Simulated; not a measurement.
# The cost of calculations on CH2CuFO

CH2CuFO (SMILES FC=[O+][CuH-]) has 6 atoms, and is taken here as neutral and with spin multiplicity 3, which need not be its ground state. A run at the PBE0/def2-TZVPD level (183 basis functions) took 84 s, on 1 thread of an AMD EPYC (Zen 3). Every run below took under five minutes.

Neighbour distances include: Cu–O 1.97 Å, C–F 1.30 Å, C–O 1.19 Å, Cu–H 1.49 Å. Single point, run with an electronic-structure code. Settings: def2-TZVPD (183 functions); unrestricted. PBE0 took 84 s on 1 thread of an AMD EPYC (Zen 3). Result: energy −1854.38802 hartree.

Another geometry was used too. Neighbour distances include: Cu–O 1.82 Å, C–F 1.34 Å, C–O 1.21 Å, Cu–H 1.45 Å. Single point, run with an electronic-structure code. Settings: def2-SVP (83 functions); unrestricted; no search from other starts. r²SCAN-D4 took 17 s on 1 thread of an AMD EPYC (Zen 3). Result: energy −1854.24167 hartree.

The PBE0/def2-TZVPD run was launched with `dft run input.yaml --threads 1 --pin off --max-ram 2610MiB --events-out events.jsonl --progress --plain --runs-dir runs`.

Each time is the wall time of a single run on a host shared with other jobs, which makes it rough. The times of the program are those of a development build of December 2026. Unless noted, its times include a search for a lower state from other starts. The results hold for the settings shown, and need not be converged.
